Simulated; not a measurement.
# Ti16O31F at 2 levels of theory: results, times and hardware

The system is a supercell of composition Ti16O31F with a charge of +1 per cell. A run at the r²SCAN level (48 atoms, 3×3×3 k mesh) took 1.8 min, on 4 threads of an Intel Xeon Platinum 8559C (Emerald Rapids). Every run below took under five minutes.

Starting cell: 48 atoms, edges of 8.573, 7.778 and 8.573 Å, angles of 111.9°, 111.1° and 109.4°, 8.68 Å³ per atom. Relaxation of the atoms, computed with an electronic-structure code. Further output: populations and field gradients. Settings: plane waves to 420 eV with PAW; a 3×3×3 k mesh; no spin polarisation. PBE took 2.9 min on 4 threads of an Intel Xeon Platinum 8559C (Emerald Rapids). Result: gap 2.50 eV.

Cell: 48 atoms, edges of 8.573, 7.778 and 8.573 Å, angles of 111.9°, 111.1° and 109.4°, 8.68 Å³ per atom. Its atoms' positions may differ from those above. Single point with forces, stress, populations and field gradients, computed with an electronic-structure code. Settings: plane waves to 500 eV with PAW; a 3×3×3 k mesh; no spin polarisation. r²SCAN took 1.8 min on 4 threads of an Intel Xeon Platinum 8559C (Emerald Rapids). Result: gap 2.87 eV, largest force 0.125 eV/Å.

The r²SCAN run was launched with `dft run input.yaml --threads 4 --pin off --max-ram 8192MiB --backend cpu --events-out ev --progress --plain --runs-dir out`.

Each time is the wall time of a single run on a host shared with other jobs, which makes it rough. The times of the program are those of a development build of December 2026. Gaps lie between the cell's highest filled and lowest empty level on the k mesh. Results belong to these settings; their convergence is not shown here.
